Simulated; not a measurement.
# The cost of calculations on CH3AlMgN

CH3AlMgN has 7 atoms, and is taken here as neutral and with spin multiplicity 2. A run at the r²SCAN-D4/def2-SVP level (79 basis functions) finished in 11 s, on 1 thread of an Arm Neoverse N1. Every run below took under a minute.

Neighbour distances include: Mg–Al 2.53 Å, Al–N 1.87 Å, Mg–C 2.39 Å, C–N 1.24 Å. Single points, computed with an electronic-structure code. Settings: unrestricted. Hardware for each run: 1 thread of an Arm Neoverse N1.
- r²SCAN-D4 (def2-SVP, 79 functions; no search from other starts): 11 s; energy −536.75840 hartree
- HF (STO-3G, 31 functions): 1.4 s; energy −528.89073 hartree

No ratio is drawn from the two times, since the runs differ in settings. ⟨S²⟩ of the unrestricted determinant reaches 1.19, against 0.75 for a pure spin state.

The r²SCAN-D4/def2-SVP run was launched with `dft run input.yaml --threads 1 --pin off --max-ram 2610MiB --events-out events.jsonl --progress --plain --runs-dir runs`.

Each time is the wall time of a single run on a shared host, where other jobs can slow it. The times of the program are those of a development build of December 2026. Unless noted, its times include a search for a lower state from other starts. The results hold for the settings shown, and need not be converged.
